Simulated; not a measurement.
# GaSbN2: results and run times by method

The system is a crystal of composition GaSbN2. A relaxation of cell and atoms at the r²SCAN level (4 atoms, 12×12×6 k mesh) needed 42 s, on 2 threads of a virtual AMD Turin (Zen 5). Every run below took under a minute.

Starting cell: 4 atoms, space group P3m1, edges of 3.236, 3.236 and 7.246 Å, angles of 90°, 90° and 120°, 16.43 Å³ per atom. Relaxation of cell and atoms, computed with an electronic-structure code. Settings: plane waves to 500 eV with PAW; a 12×12×6 k mesh; no spin polarisation. r²SCAN took 42 s on 2 threads of a virtual AMD Turin (Zen 5). Result: relaxed volume 16.47 Å³/atom, gap 0.31 eV.

Starting cell: 4 atoms, space group P3m1, edges of 3.212, 3.212 and 5.202 Å, angles of 90°, 90° and 120°, 11.62 Å³ per atom. Relaxation of cell and atoms, computed with an electronic-structure code. Settings: plane waves to 420 eV with PAW; a 6×6×4 k mesh; no spin polarisation. LDA took 32 s on 2 threads of an Arm Neoverse V1. Result: relaxed volume 15.09 Å³/atom, no gap.

The r²SCAN run was launched with `dft run input.yaml --threads 2 --pin off --max-ram 5120MiB --backend cpu --events-out ev --progress --plain --runs-dir out`.

Each time is the wall time of a single run on a shared host, where other jobs can slow it. The times of the program are those of a development build of December 2026. Gaps are read on the k mesh, which can miss the band edges. Results belong to these settings; their convergence is not shown here.
